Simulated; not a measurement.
# AlH4O2Cl: results and run times by method

AlH4O2Cl has 8 atoms, and is taken here as neutral and with spin multiplicity 1. A run at the CCSD(T)/def2-TZVPP level (202 basis functions) needed 58 s, on 4 threads of an Intel Xeon at 2.5 GHz. Every run below took under a minute.

Neighbour distances include: Al–Cl 2.49 Å, Al–O 1.69 Å, Cl–H 1.42 Å, Al–H 1.64 Å. The geometry comes from a search for a transition state. Single points, run with an electronic-structure code. Each one ran with 4 threads of an Intel Xeon at 2.5 GHz.

| Method | Basis | Energy (hartree) | Correlation energy (hartree) | HOMO–LUMO gap (eV) | Wall time | Notes |
| --- | --- | --- | --- | --- | --- | --- |
| LDA | def2-TZVPP (202 functions) | −852.05134 | – | – | 1.7 s |  |
| PBE-D4 | def2-TZVPP (202 functions) | −855.20303 | – | – | 2.7 s |  |
| B97M-V | def2-TZVPP (202 functions) | −855.46115 | – | – | 8.1 s |  |
| r²SCAN-D4 | def2-TZVPP (202 functions) | −855.56034 | – | – | 4.5 s |  |
| HF | STO-3G (32 functions) | −843.59850 | – | – | 0.36 s |  |
| B3LYP-D4 | def2-TZVPP (202 functions) | −855.73656 | – | – | 3.5 s |  |
| PBE0-D4 | def2-TZVPP (202 functions) | −855.25983 | – | 8.38 | 4.2 s |  |
| ωB97M-V | def2-TZVPP (202 functions) | −855.59395 | – | – | 8.0 s |  |
| PBE-QIDH | def2-TZVPP (202 functions) | −855.06761 | – | – | 6.5 s | 12 frozen orbitals |
| MP2 | def2-QZVPP (374 functions) | −854.54573 | −0.85709 | – | 24 s | 12 frozen orbitals |
| RPA@PBE | def2-TZVPP (202 functions) | −854.85929 | −1.25007 | – | 6.5 s | 12 frozen orbitals |
| CCSD(T) | def2-TZVPP (202 functions) | −854.50724 | −0.84684 | – | 58 s | 12 frozen orbitals |

With matching settings and hardware, PBE-QIDH/def2-TZVPP took about 2.4 times as long as PBE-D4/def2-TZVPP, RPA@PBE/def2-TZVPP about 2.5 times and CCSD(T)/def2-TZVPP about 22 times. No ratio to PBE-D4/def2-TZVPP is drawn for MP2/def2-QZVPP, since the runs differ in settings.

The CCSD(T)/def2-TZVPP run was launched with `dft run in.yaml --threads 4 --pin off --events-out ev --progress --plain --max-ram 9574MiB`.

Each time is the wall time of a single run on a shared host, where other jobs can slow it. The program was a development build of December 2026, and later builds may differ in speed. Unless noted, its times include a search for a lower state from other starts. The results hold for the settings shown, and need not be converged.
